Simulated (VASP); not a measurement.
# Ta8N6O at 2 levels of theory: results, times and hardware

The system is a supercell of composition Ta8N6O. A run at the r²SCAN level (15 atoms, 4×4×4 k mesh) finished in 37 min in VASP, with 1 MPI rank on an AMD EPYC (Zen 5).

Cell: 15 atoms, edges of 6.245 Å, angles of 60°, 11.48 Å³ per atom. Single points with forces, stress and fields on a grid, run with VASP 6.6.1. Settings: no spin polarisation.

| Method | Basis | k mesh | Gap (eV) | Pressure (GPa) | Largest force (eV/Å) | Wall time | Hardware |
| --- | --- | --- | --- | --- | --- | --- | --- |
| PBE | PAW (N, O, Ta_pv), 520 eV | 7×7×7 | none | −1.8 | 0.124 | 48 min | 1 MPI rank, Intel Xeon |
| r²SCAN | PAW (N, O, Ta_pv), 580 eV | 4×4×4 | none | −5.6 | 0.508 | 37 min | 1 MPI rank, AMD EPYC (Zen 5) |

No cost ratio is given, since the runs differ in hardware and settings. The time of r²SCAN includes a first step with PBE, which took 12 min.

Each step of the r²SCAN run was launched with `mpirun -np 1 vasp_std > vasp.out`.

Times are wall-clock times, each measured once on a host shared with other jobs, which makes it rough. Results belong to these settings; their convergence is not shown here.
